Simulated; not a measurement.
# The cost of calculations on C2H7BN2

C2H7BN2 (SMILES CC1NB1N) has 12 atoms, and is taken here as neutral and with spin multiplicity 1. A run at the CCSD(T)/def2-TZVPP level (253 basis functions) took 4.8 min, on 4 threads of an AMD EPYC 7571. Every run below took under five minutes.

Neighbour distances include: C–N 1.49 Å, C–C 1.50 Å, B–N 1.39 Å, B–C 1.54 Å. Single points, computed with an electronic-structure code. Each one ran with 4 threads of an AMD EPYC 7571.

| Method | Basis | Energy (hartree) | Correlation energy (hartree) | HOMO–LUMO gap (eV) | Dipole (D) | Wall time | Notes |
| --- | --- | --- | --- | --- | --- | --- | --- |
| PBE-D4 | def2-TZVPP (253 functions) | −214.61398 | – | 5.40 | 1.86 | 5.5 s | also forces |
| r²SCAN-D4 | def2-TZVPP (253 functions) | −214.76259 | – | 6.29 | 1.88 | 9.5 s | also forces |
| B3LYP-D4 | def2-TZVPP (253 functions) | −214.91233 | – | 6.93 | 1.88 | 9.5 s | also forces |
| PBE0-D4 | def2-TZVPP (253 functions) | −214.63704 | – | 7.50 | – | 6.0 s |  |
| ωB97X-V | def2-TZVPP (253 functions) | −214.82577 | – | 11.67 | – | 15 s |  |
| B2PLYP | def2-TZVPP (253 functions) | −214.70132 | – | – | – | 11 s | 5 frozen orbitals |
| MP2 | def2-QZVPP (495 functions) | −214.42479 | −0.91472 | – | – | 47 s | 5 frozen orbitals |
| CCSD(T) | def2-TZVPP (253 functions) | −214.42905 | −0.92927 | – | – | 4.8 min | 5 frozen orbitals |

On like hardware and at like settings, r²SCAN-D4/def2-TZVPP took about 1.7 times as long as PBE-D4/def2-TZVPP, and B3LYP-D4/def2-TZVPP about 1.7 times. No ratio to PBE-D4/def2-TZVPP is drawn for the other higher levels, since the runs differ in settings.

The CCSD(T)/def2-TZVPP run was launched with `dft run in.yaml --threads 4 --pin off --events-out ev --progress --plain --max-ram 10444MiB`.

Times are wall-clock times, each measured once on a host shared with other jobs, which makes it rough. The program was a development build of December 2026, and later builds may differ in speed. Unless noted, its times include a search for a lower state from other starts. Results belong to these settings; their convergence is not shown here.
